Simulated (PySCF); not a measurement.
# What TPSSh and CAM-B3LYP cost for C2H3AcN

C2H3AcN has 7 atoms, and is taken here with a charge of +3 and with spin multiplicity 1. A run at the CAM-B3LYP level (144 basis functions) finished in 15 s in PySCF, on 4 threads of an Arm Neoverse N1, building on an earlier run.

Neighbour distances include: Ac–N 2.35 Å, Ac–C 3.53 Å, C–N 1.18 Å, C–C 1.41 Å. Single points with forces, run with PySCF 2.14.0. Settings: Ac Stuttgart RSC 1997 with ECP60, N def2-SVP, C def2-SVP, H def2-SVP (144 functions); density fitting; started from an earlier run. Hardware for each run: 4 threads of an Arm Neoverse N1.

| Method | Energy (hartree) | HOMO–LUMO gap (eV) | Wall time |
| --- | --- | --- | --- |
| CAM-B3LYP | −507.02878 | 8.48 | 15 s |
| TPSSh | −507.01323 | 5.55 | 14 s |

No cost ratio is given, because of a start from an earlier run.

The CAM-B3LYP run was launched with `OMP_NUM_THREADS=4 python run.py`.

Times are wall-clock times, each measured once on a host shared with other jobs, which makes it rough. Results belong to these settings; their convergence is not shown here.
